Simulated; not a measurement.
# SiNHO at 4 levels of theory: results, times and hardware

SiNHO (SMILES [N]=[SiH][O-]) has 4 atoms, and is taken here with a charge of −1 and with spin multiplicity 2. A run at the CCSD(T)/def2-SVPD level (75 basis functions) needed 16 s, on 1 thread of an Intel Xeon at 2.5 GHz (Skylake/Cascade Lake). Every run below took under a minute.

Neighbour distances: Si–O 1.57 Å, Si–N 1.67 Å, Si–H 1.52 Å. Single points, computed with an electronic-structure code. Settings: unrestricted. Each one ran with 1 thread of an Intel Xeon at 2.5 GHz (Skylake/Cascade Lake).

| Method | Basis | Energy (hartree) | Correlation energy (hartree) | Wall time | Notes |
| --- | --- | --- | --- | --- | --- |
| PBE0 | def2-TZVPD (129 functions) | −419.86717 | – | 12 s | also forces |
| MP2 | def2-TZVPPD (142 functions) | −419.42099 | −0.53596 | 19 s | 7 frozen orbitals |
| CCSD(T) | def2-SVPD (75 functions) | −419.10473 | −0.48347 | 16 s | 7 frozen orbitals |

No ratio to PBE0/def2-TZVPD is drawn for MP2/def2-TZVPPD or CCSD(T)/def2-SVPD, since the runs differ in settings.

Another geometry was used too. Neighbour distances: Si–O 1.54 Å, Si–N 1.64 Å, Si–H 1.52 Å. Single point, computed with an electronic-structure code. Settings: def2-SVPD (75 functions); unrestricted; no search from other starts. r²SCAN-D4 took 4.5 s on 1 thread of an Intel Xeon at 2.5 GHz (Skylake/Cascade Lake). Result: energy −419.78625 hartree.

The CCSD(T)/def2-SVPD run was launched with `dft run input.yaml --threads 1 --pin off --max-ram 2610MiB --events-out events.jsonl --progress --plain --runs-dir runs`.

Times are wall-clock times, each measured once on a shared host, where other jobs can slow it. The program was a development build of December 2026, and later builds may differ in speed. Unless noted, its times include a search for a lower state from other starts. The results hold for the settings shown, and need not be converged.
